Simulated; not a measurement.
# Timings for CFMgO2: HF and r²SCAN

CFMgO2 has 5 atoms, and is taken here as neutral and with spin multiplicity 2. A run at the r²SCAN-D4/def2-SVP level (74 basis functions) took 3.6 s, on 1 thread of an Arm Neoverse V1. Every run below took under ten seconds.

Neighbour distances: Mg–F 2.29 Å, Mg–O 1.87 to 2.20 Å, O–F 1.42 Å, C–O 1.13 Å. Single points, run with an electronic-structure code. Settings: unrestricted. Each one ran with 1 thread of an Arm Neoverse V1.

| Method | Basis | Energy (hartree) | Wall time | Notes |
| --- | --- | --- | --- | --- |
| r²SCAN-D4 | def2-SVP (74 functions) | −487.87612 | 3.6 s | no search from other starts |
| HF | STO-3G (29 functions) | −480.12725 | 0.26 s |  |

No cost ratio is given, since the runs differ in settings.

The r²SCAN-D4/def2-SVP run was launched with `dft run input.yaml --threads 1 --pin off --max-ram 2610MiB --events-out events.jsonl --progress --plain --runs-dir runs`.

Each time is the wall time of a single run on a host shared with other jobs, which makes it rough. The program was a development build of December 2026, and later builds may differ in speed. Unless noted, its times include a search for a lower state from other starts. Results belong to these settings; their convergence is not shown here.
